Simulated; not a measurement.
# Timings for CH3Si3: HF and r²SCAN

CH3Si3 (SMILES [H+].[H+].[Si-2]=[SiH]C#[Si-]) has 7 atoms, and is taken here with a charge of −1 and with spin multiplicity 1. A run at the r²SCAN-D4/def2-SVPD level (116 basis functions) took 3.6 s, on 2 threads of an Arm Neoverse N1.

Neighbour distances: Si–Si 2.25 Å, Si–C 1.78 to 1.79 Å, Si–H 1.55 Å. No bond of normal length joins CHSi3, H and H, which come within 2.04 Å. Single points, computed with an electronic-structure code. Hardware for each run: 2 threads of an Arm Neoverse N1.

| Method | Basis | Energy (hartree) | HOMO–LUMO gap (eV) | Wall time | Notes |
| --- | --- | --- | --- | --- | --- |
| r²SCAN-D4 | def2-SVPD (116 functions) | −907.82051 | 1.41 | 3.6 s | no search from other starts |
| HF | STO-3G (35 functions) | −895.37679 | – | 0.30 s |  |

No cost ratio is given, since the runs differ in settings.

The r²SCAN-D4/def2-SVPD run was launched with `dft run input.yaml --threads 2 --pin off --max-ram 4350MiB --events-out events.jsonl --progress --plain --runs-dir runs`.

Each time is the wall time of a single run on a shared host, where other jobs can slow it. The program was a development build of December 2026, and later builds may differ in speed. Unless noted, its times include a search for a lower state from other starts. The results hold for the settings shown, and need not be converged.
